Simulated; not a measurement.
# C2H2BO: results and run times by method

C2H2BO has 6 atoms, and is taken here as neutral and with spin multiplicity 2. A run at the B3LYP-D4/def2-TZVPP level (152 basis functions) took 6.0 s, on 2 threads of an AMD EPYC 9B45 (Zen 5). Every run below took under ten seconds.

Neighbour distances: C–O 1.34 to 1.42 Å, B–C 1.32 Å, O–H 0.98 Å, C–H 1.11 Å. Single points, computed with an electronic-structure code. Settings: def2-TZVPP (152 functions); unrestricted. Each one ran with 2 threads of an AMD EPYC 9B45 (Zen 5).

| Method | Energy (hartree) | Wall time |
| --- | --- | --- |
| PBE-D4 | −176.93451 | 2.3 s |
| r²SCAN-D4 | −177.04628 | 5.5 s |
| B3LYP-D4 | −177.15283 | 6.0 s |
| PBE0-D4 | −176.92826 | 3.8 s |
| ωB97M-V | −177.06757 | 6.5 s |

No ratio to PBE-D4 is drawn for the higher levels, because of searches for a lower state. ⟨S²⟩ of the unrestricted determinant reaches 1.14, against 0.75 for a pure spin state.

The B3LYP-D4 run was launched with `dft run in.yaml --threads 2 --pin off --events-out ev --progress --plain --max-ram 4352MiB`.

Each time is the wall time of a single run on a host shared with other jobs, which makes it rough. The program was a development build of December 2026, and later builds may differ in speed. Unless noted, its times include a search for a lower state from other starts. Results belong to these settings; their convergence is not shown here.
